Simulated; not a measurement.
Timings for C2H14N2Si3: PBE, CCSD(T) and more

C2H14N2Si3 has 21 atoms, and is taken here as neutral and with spin multiplicity 1. A run at the CCSD(T)/def2-TZVPP level (446 basis functions) took 53 s, on one NVIDIA H100 GPU and 4 threads of an AMD EPYC 7R13 (Zen 3).

Neighbour distances include: Si–N 1.72 to 1.75 Å, Si–C 1.86 Å, Si–H 1.49 Å, N–H 1.00 Å. The geometry need not be a minimum. Single points, run with an electronic-structure code. Each run used one NVIDIA H100 GPU and 4 threads of an AMD EPYC 7R13 (Zen 3).

Method     Basis                       Energy (hartree)  Correlation energy (hartree)  HOMO–LUMO gap (eV)  Wall time  Notes
LDA        def2-TZVPP (446 functions)  −1057.65848       –                             –                   5.5 s
PBE-D4     def2-TZVPP (446 functions)  −1062.15859       –                             –                   5.5 s
B97M-V     def2-TZVPP (446 functions)  −1062.62998       –                             –                   8.0 s
r²SCAN-D4  def2-TZVPP (446 functions)  −1062.67599       –                             –                   6.5 s
B3LYP-D4   def2-TZVPP (446 functions)  −1062.97227       –                             –                   4.9 s
PBE0-D4    def2-TZVPP (446 functions)  −1062.27835       –                             7.45                7.5 s
ωB97M-V    def2-TZVPP (446 functions)  −1062.69727       –                             –                   9.5 s
B2PLYP     def2-TZVPP (446 functions)  −1062.32976       –                             –                   11 s       19 frozen orbitals
MP2        def2-QZVPP (858 functions)  −1061.11961       −1.24213                      –                   19 s       19 frozen orbitals
RPA@PBE    def2-TZVPP (446 functions)  −1061.76522       −2.01616                      –                   9.0 s      19 frozen orbitals
CCSD(T)    def2-TZVPP (446 functions)  −1061.13438       −1.29434                      –                   53 s       19 frozen orbitals

No ratio to PBE-D4/def2-TZVPP is drawn for the higher levels, because of different settings or a GPU on a shared host.

The CCSD(T)/def2-TZVPP run was launched with:
    dft run in.yaml --threads 4 --pin off --events-out ev --progress --plain --max-ram 66560MiB --backend cuda --devices 0, --max-vram 37GiB

Times are wall-clock times, each measured once on a shared host, where other jobs can slow it. Other jobs may have used the GPU too. The program was a development build of December 2026, and later builds may differ in speed. Unless noted, its times include a search for a lower state from other starts. Results belong to these settings; their convergence is not shown here.
